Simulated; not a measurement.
Timings for C10H28Si11: PBE and PBE0

C10H28Si11 has 49 atoms, and is taken here as neutral and with spin multiplicity 3, which need not be its ground state. A run at the PBE0-D4/def2-TZVP level (885 basis functions) took 27 s, on one NVIDIA H100 GPU and 2 threads of an AMD EPYC 7R13 (Zen 3).

Neighbour distances: Si–C 1.89 to 1.92 Å, Si–H 1.51 Å, C–H 1.11 Å. Single points, computed with an electronic-structure code. Settings: def2-TZVP (885 functions); unrestricted; no search from other starts; density fitting. Hardware for each run: one NVIDIA H100 GPU and 2 threads of an AMD EPYC 7R13 (Zen 3).

Method   Energy (hartree)  Wall time  Notes
PBE-D4   −3580.59040       20 s       started from an earlier run
PBE0-D4  −3580.95733       27 s

No cost ratio is given, since the runs differ in settings.

The PBE0-D4 run was launched with:
    dft run in.yaml --threads 2 --pin off --events-out ev --progress --plain --max-ram 32768MiB --backend cuda --devices 0, --max-vram 18GiB

Times are wall-clock times, each measured once on a host shared with other jobs, which makes it rough. Other jobs may have used the GPU too. The times of the program are those of a development build of December 2026. The results hold for the settings shown, and need not be converged.
